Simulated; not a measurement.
# VMo2S6 at 3 levels of theory: results, times and hardware

The system is a crystal of composition VMo2S6. A run at the r²SCAN level (9 atoms, 12×12×6 k mesh) finished in 8.4 min, on 1 thread of an Arm Neoverse V2.

Cell: 9 atoms, space group P-31m, edges of 5.512, 5.512 and 6.931 Å, angles of 90°, 90° and 120°, 20.26 Å³ per atom. Single points with forces and stress, computed with an electronic-structure code. Settings: no spin polarisation. Each run used 1 thread of an Arm Neoverse V2.

| Method | Basis | k mesh | Gap (eV) | Pressure (GPa) | Largest force (eV/Å) | Wall time | Notes |
| --- | --- | --- | --- | --- | --- | --- | --- |
| LDA | PAW, 420 eV | 12×12×6 | none | −6.3 | 0.524 | 5.1 min | also bands on a path, DOS, Bader charges, populations and fields on a grid |
| PBE | PAW, 420 eV | 6×6×4 | none | 0.1 | 0.010 | 11 s |  |
| r²SCAN | PAW, 500 eV | 12×12×6 | none | −1.0 | 0.237 | 8.4 min | also bands on a path, DOS, Bader charges, populations and fields on a grid |

No ratio to PBE is drawn for r²SCAN, since the runs differ in settings.

The r²SCAN run was launched with `dft run input.yaml --threads 1 --pin off --max-ram 2560MiB --backend cpu --events-out ev --progress --plain --runs-dir out`.

Times are wall-clock times, each measured once on a shared host, where other jobs can slow it. The program was a development build of December 2026, and later builds may differ in speed. Results belong to these settings; their convergence is not shown here.
